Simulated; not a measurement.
# Si2H3F3: results and run times by method

Si2H3F3 has 8 atoms, and is taken here as neutral and with spin multiplicity 1. A run at the CCSD(T)/def2-TZVPP level (219 basis functions) took 85 s, on 4 threads of an Arm Neoverse V2.

Neighbour distances: Si–F 1.61 to 1.62 Å, Si–H 1.48 Å. No bond of normal length joins SiH3F and SiF2, which come within 2.58 Å. The geometry need not be a minimum. Single points, computed with an electronic-structure code. Hardware for each run: 4 threads of an Arm Neoverse V2.

| Method | Basis | Energy (hartree) | Correlation energy (hartree) | HOMO–LUMO gap (eV) | Wall time | Notes |
| --- | --- | --- | --- | --- | --- | --- |
| LDA | def2-TZVPP (219 functions) | −876.37858 | – | – | 0.85 s |  |
| PBE-D4 | def2-TZVPP (219 functions) | −880.03673 | – | – | 1.3 s |  |
| B97M-V | def2-TZVPP (219 functions) | −880.36426 | – | – | 6.0 s |  |
| r²SCAN-D4 | def2-TZVPP (219 functions) | −880.44372 | – | – | 2.8 s |  |
| HF | STO-3G (36 functions) | −867.08338 | – | – | 0.10 s |  |
| B3LYP-D4 | def2-TZVPP (219 functions) | −880.68075 | – | – | 1.7 s |  |
| PBE0-D4 | def2-TZVPP (219 functions) | −880.08918 | – | 6.38 | 2.0 s |  |
| ωB97M-V | def2-TZVPP (219 functions) | −880.51424 | – | – | 5.5 s |  |
| B2PLYP | def2-TZVPP (219 functions) | −880.23173 | – | – | 3.5 s | 13 frozen orbitals |
| MP2 | def2-QZVPP (401 functions) | −879.35397 | −1.07504 | – | 12 s | 13 frozen orbitals |
| RPA@PBE | def2-TZVPP (219 functions) | −879.72896 | −1.55733 | – | 3.4 s | 13 frozen orbitals |
| CCSD(T) | def2-TZVPP (219 functions) | −879.28822 | −1.04275 | – | 85 s | 13 frozen orbitals |

With matching settings and hardware, B2PLYP/def2-TZVPP took about 2.7 times as long as PBE-D4/def2-TZVPP, RPA@PBE/def2-TZVPP about 2.6 times and CCSD(T)/def2-TZVPP about 65 times. No ratio to PBE-D4/def2-TZVPP is drawn for MP2/def2-QZVPP, since the runs differ in settings.

The CCSD(T)/def2-TZVPP run was launched with `dft run in.yaml --threads 4 --pin off --events-out ev --progress --plain --max-ram 9574MiB`.

Each time is the wall time of a single run on a shared host, where other jobs can slow it. The times of the program are those of a development build of December 2026. Unless noted, its times include a search for a lower state from other starts. Results belong to these settings; their convergence is not shown here.
